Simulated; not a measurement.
# Timings for CH2F2Si2: HF and r²SCAN

CH2F2Si2 (SMILES C=[Si](F)[Si]F) has 7 atoms, and is taken here as neutral and with spin multiplicity 1. A run at the r²SCAN-D4/def2-SVP level (88 basis functions) needed 0.96 s, on 1 thread of an AMD EPYC 9R45 (Zen 5). Every run below took under ten seconds.

Neighbour distances: Si–Si 2.26 Å, Si–F 1.65 Å, Si–C 1.77 Å, C–H 1.08 Å. Single points, run with an electronic-structure code. Hardware for each run: 1 thread of an AMD EPYC 9R45 (Zen 5).

| Method | Basis | Energy (hartree) | HOMO–LUMO gap (eV) | Wall time | Notes |
| --- | --- | --- | --- | --- | --- |
| r²SCAN-D4 | def2-SVP (88 functions) | −817.44566 | 1.70 | 0.96 s | no search from other starts |
| HF | STO-3G (35 functions) | −805.73007 | – | 0.14 s |  |

No cost ratio is given, since the runs differ in settings.

The r²SCAN-D4/def2-SVP run was launched with `dft run input.yaml --threads 1 --pin off --max-ram 2610MiB --events-out events.jsonl --progress --plain --runs-dir runs`.

Each time is the wall time of a single run on a host shared with other jobs, which makes it rough. The program was a development build of December 2026, and later builds may differ in speed. Unless noted, its times include a search for a lower state from other starts. Results belong to these settings; their convergence is not shown here.
